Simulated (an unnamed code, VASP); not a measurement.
# How long does r²SCAN take for RbTe?

The system is a crystal of composition RbTe. A run at the r²SCAN level (2 atoms, 5×5×5 k mesh) finished in 71 s in VASP, with 1 MPI rank on an AMD EPYC 7R13 (Zen 3).

Starting cell: 2 atoms, space group Fm-3m, edges of 5.156 Å, angles of 60°, 48.47 Å³ per atom. Relaxation of cell and atoms, run with the unnamed code. Settings: plane waves to 420 eV with PAW; a 14×14×14 k mesh; no spin polarisation; PBE. Result: relaxed volume 51.48 Å³/atom, no gap.

Another cell: 2 atoms, space group Fm-3m, edges of 4.550 Å, angles of 60°, 33.31 Å³ per atom. Single point, computed with VASP 6.6.1. Settings: plane waves to 550 eV with PAW (Rb_sv, Te); a 5×5×5 k mesh; no spin polarisation. r²SCAN took 71 s with 1 MPI rank on an AMD EPYC 7R13 (Zen 3). Result: no gap, pressure 12.1 GPa.

The time of r²SCAN includes a first step with PBE, which took 17 s.

Each step of the r²SCAN run was launched with `mpirun -np 1 vasp_std > vasp.out`.

Each time is the wall time of a single run on a shared host, where other jobs can slow it. The unnamed code was a development build of December 2026. Results belong to these settings; their convergence is not shown here.
